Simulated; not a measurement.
The cost of calculations on SiP2H2F

SiP2H2F (SMILES F[SiH2]P=[P]) has 6 atoms, and is taken here as neutral and with spin multiplicity 2. A run at the CCSD(T)/def2-SVP level (78 basis functions) needed 14 s, on 1 thread of an Intel Xeon 6975P-C (Granite Rapids). Every run below took under a minute.

Neighbour distances: P–P 2.00 Å, Si–P 2.28 Å, Si–F 1.63 Å, Si–H 1.49 Å. Single points, run with an electronic-structure code. Settings: unrestricted. Each run used 1 thread of an Intel Xeon 6975P-C (Granite Rapids).

Method   Basis                       Energy (hartree)  Correlation energy (hartree)  Dipole (D)  Wall time  Notes
PBE0     def2-TZVPD (187 functions)  −1072.87286       –                             1.13        22 s       also forces
MP2      def2-TZVPP (185 functions)  −1071.74714       −0.60877                      –           34 s       16 frozen orbitals
CCSD(T)  def2-SVP (78 functions)     −1071.19959       −0.53616                      –           14 s       16 frozen orbitals

No ratio to PBE0/def2-TZVPD is drawn for MP2/def2-TZVPP or CCSD(T)/def2-SVP, since the runs differ in settings. ⟨S²⟩ of the unrestricted determinant reaches 1.28, against 0.75 for a pure spin state. The T1 diagnostic reaches 0.051, so coupled cluster is less dependable here than usual.

Another geometry was used too. Neighbour distances: P–P 1.99 Å, Si–P 2.26 Å, Si–F 1.61 Å, Si–H 1.45 Å. Single point, run with an electronic-structure code. Settings: def2-SVP (78 functions); unrestricted; no search from other starts. r²SCAN-D4 took 2.5 s on 1 thread of an Intel Xeon 6975P-C (Granite Rapids). Result: energy −1072.75828 hartree.

The CCSD(T)/def2-SVP run was launched with:
    dft run input.yaml --threads 1 --pin off --max-ram 2610MiB --events-out events.jsonl --progress --plain --runs-dir runs

Each time is the wall time of a single run on a shared host, where other jobs can slow it. The program was a development build of December 2026, and later builds may differ in speed. Unless noted, its times include a search for a lower state from other starts. The results hold for the settings shown, and need not be converged.
